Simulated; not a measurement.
# SiH3SO: results and run times by method

SiH3SO has 6 atoms, and is taken here as neutral and with spin multiplicity 2. A run at the CCSD(T)/def2-TZVPP level (157 basis functions) finished in 65 s, on 2 threads of an Arm Neoverse V2.

Neighbour distances: Si–S 1.99 Å, Si–O 2.02 Å, Si–H 1.50 Å, O–H 0.97 to 0.98 Å. Single points, run with an electronic-structure code. Settings: def2-TZVPP (157 functions); unrestricted. Each one ran with 2 threads of an Arm Neoverse V2.

| Method | Energy (hartree) | Correlation energy (hartree) | Wall time | Notes |
| --- | --- | --- | --- | --- |
| PBE-D4 | −764.36061 | – | 2.3 s |  |
| r²SCAN-D4 | −764.66607 | – | 5.5 s |  |
| B3LYP-D4 | −764.80025 | – | 3.3 s |  |
| PBE0-D4 | −764.41596 | – | 3.5 s |  |
| ωB97M-V | −764.68126 | – | 12 s |  |
| CCSD(T) | −763.70127 | −0.58457 | 65 s | 11 frozen orbitals |

No ratio to PBE-D4 is drawn for the higher levels, because of different settings or searches for a lower state.

The CCSD(T) run was launched with `dft run in.yaml --threads 2 --pin off --events-out ev --progress --plain --max-ram 4352MiB`.

Each time is the wall time of a single run on a host shared with other jobs, which makes it rough. The times of the program are those of a development build of December 2026. Unless noted, its times include a search for a lower state from other starts. The results hold for the settings shown, and need not be converged.
